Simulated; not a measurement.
# C3H9NSi: results and run times by method

C3H9NSi (SMILES CC=C[SiH2]N) has 14 atoms, and is taken here as neutral and with spin multiplicity 1. A run at the CCSD(T)/def2-TZVPP level (292 basis functions) finished in 5.0 min, on 4 threads of an Arm Neoverse V1. Every run below took under ten minutes.

Neighbour distances include: Si–N 1.72 Å, Si–C 1.85 Å, C–C 1.33 to 1.49 Å, Si–H 1.49 to 1.50 Å. Single points, run with an electronic-structure code. Each one ran with 4 threads of an Arm Neoverse V1.

| Method | Basis | Energy (hartree) | Correlation energy (hartree) | HOMO–LUMO gap (eV) | Dipole (D) | Wall time | Notes |
| --- | --- | --- | --- | --- | --- | --- | --- |
| BLYP-D4 | def2-TZVPP (292 functions) | −464.00118 | – | 4.64 | – | 2.6 s |  |
| revPBE-D4 | def2-TZVPP (292 functions) | −463.98396 | – | 4.63 | – | 2.6 s |  |
| B97M-V | def2-TZVPP (292 functions) | −463.99173 | – | 5.24 | – | 13 s |  |
| r²SCAN-D4 | def2-TZVPP (292 functions) | −463.93853 | – | 5.13 | 1.19 | 6.5 s | also forces |
| BHLYP-D4 | def2-TZVPP (292 functions) | −463.97569 | – | 9.22 | – | 4.1 s |  |
| HSE06-D4 | def2-TZVPP (292 functions) | −463.72393 | – | 6.19 | – | 4.2 s |  |
| PBE0-D4 | def2-TZVPP (292 functions) | −463.74161 | – | 6.98 | – | 3.8 s |  |
| PBE-QIDH | def2-TZVPP (292 functions) | −463.62511 | – | – | – | 7.5 s | 9 frozen orbitals |
| MP2 | def2-QZVPP (568 functions) | −463.23805 | −0.89616 | – | – | 35 s | 9 frozen orbitals |
| RPA@PBE | def2-TZVPP (292 functions) | −463.69377 | −1.42380 | – | – | 7.0 s | 9 frozen orbitals |
| CCSD(T) | def2-TZVPP (292 functions) | −463.25342 | −0.92912 | – | – | 5.0 min | 9 frozen orbitals |

At the same numerical settings on the same kind of machine, PBE-QIDH/def2-TZVPP took about 2.9 times as long as BLYP-D4/def2-TZVPP, RPA@PBE/def2-TZVPP about 2.7 times and CCSD(T)/def2-TZVPP about 120 times. No ratio to BLYP-D4/def2-TZVPP is drawn for r²SCAN-D4/def2-TZVPP or MP2/def2-QZVPP, since the runs differ in settings.

The CCSD(T)/def2-TZVPP run was launched with `dft run in.yaml --threads 4 --pin off --events-out ev --progress --plain --max-ram 10444MiB`.

Each time is the wall time of a single run on a host shared with other jobs, which makes it rough. The times of the program are those of a development build of December 2026. Unless noted, its times include a search for a lower state from other starts. The results hold for the settings shown, and need not be converged.
